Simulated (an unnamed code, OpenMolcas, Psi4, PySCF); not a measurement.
MgCl2: results and run times by method

MgCl2 has 3 atoms, and is taken here as neutral and with spin multiplicity 3, which need not be its ground state. A run at the CCSD(T)/def2-TZVPP level (116 basis functions) finished in 10 s in the unnamed code, on 4 threads of an Arm Neoverse N1, building on an earlier run. Every run below took under five minutes.

Neighbour distances: Mg–Cl 2.41 Å. Single points, run with the unnamed code. Settings: unrestricted; no search from other starts. Each one ran with 4 threads of an Arm Neoverse N1.

Method        Basis                       Energy (hartree)  Correlation energy (hartree)  Wall time  Notes
LDA           def2-TZVP (106 functions)   −1116.60426       –                             0.75 s     started from an earlier run
PBE-D4        def2-TZVP (106 functions)   −1120.03178       –                             1.5 s      started from an earlier run
B97M-V        def2-TZVP (106 functions)   −1120.23654       –                             6.5 s      started from an earlier run
r²SCAN-D4     def2-TZVP (106 functions)   −1120.44314       –                             3.9 s      started from an earlier run
HF            STO-3G (27 functions)       −1106.29950       –                             0.15 s
BHLYP-D4      def2-TZVP (106 functions)   −1120.52714       –                             2.1 s      started from an earlier run
CAM-B3LYP-D4  def2-TZVP (106 functions)   −1120.55208       –                             2.2 s      started from an earlier run
r²SCANh-D4    def2-TZVP (106 functions)   −1120.43650       –                             4.5 s      started from an earlier run
MP2           def2-TZVP (106 functions)   −1119.21086       −0.54663                      1.1 s      11 frozen orbitals; started from an earlier run
RPA@PBE       def2-TZVP (106 functions)   −1119.53748       −0.90732                      2.1 s      11 frozen orbitals; started from an earlier run
CCSD(T)       def2-TZVPP (116 functions)  −1119.27790       −0.61355                      10 s       11 frozen orbitals; started from an earlier run

No ratio to PBE-D4/def2-TZVP is drawn for the higher levels, because of different settings or a start from an earlier run.

Another geometry was used too. Neighbour distances: Mg–Cl 2.12 Å. Single points, run with PySCF 2.14.0. Settings: STO-3G (27 functions); unrestricted. Hardware for each run: 1 thread of an Arm Neoverse V1.

Method   Energy (hartree)  Correlation energy (hartree)  Notes
B3LYP    −1107.85376       –
B2PLYP   −1107.40176       –                             11 frozen orbitals
MP2      −1106.19578       −0.03630                      11 frozen orbitals
CISD     −1106.20552       −0.04604                      11 frozen orbitals
CCSD(T)  −1106.20807       −0.04859                      11 frozen orbitals
CCSDT    −1106.20847       −0.04899                      11 frozen orbitals

CCSDT lies 0.40 millihartree below CCSD(T).

Another geometry was used too. Neighbour distances: Mg–Cl 2.17 Å. Single points, computed with Psi4 1.11. Settings: cc-pVTZ (102 functions); unrestricted.

Method  Energy (hartree)  Correlation energy (hartree)  Dipole (D)  Notes
PBE     −1119.98700       –                             0.01        also forces
r²SCAN  −1120.39392       –                             0.01        also forces
HF      −1118.58181       –                             0.03        also forces
PBE0    −1120.06509       –                             0.01
B2PLYP  −1120.10245       –                             –           11 frozen orbitals; density fitting for correlation
MP2     −1119.01473       −0.43292                      –           11 frozen orbitals
MP3     −1119.05226       −0.47045                      –           11 frozen orbitals
CCSD    −1119.04952       −0.46771                      –           11 frozen orbitals

No ratio to PBE is drawn for the higher levels, since the runs differ in hardware or settings. MP2 gives 93 % of the correlation energy of CCSD.

The geometry is the same as just above. Single points, run with OpenMolcas 26.06. Settings: cc-pVTZ (102 functions); unrestricted. Each run used 1 thread of an Arm Neoverse V2.

Method  Energy (hartree)  Dipole (D)
PBE     −1119.98700       0.01
M06-L   −1120.45496       0.01
HF      −1118.58181       0.03
B3LYP   −1120.52963       0.01

The CCSD(T)/def2-TZVPP run was launched with:
    dft run in.yaml --threads 4 --pin off --events-out ev --progress --plain --max-ram 3916MiB

Times are wall-clock times, each measured once on a host shared with other jobs, which makes it rough. The unnamed code was a development build of December 2026, and later builds may differ in speed. The results hold for the settings shown, and need not be converged.
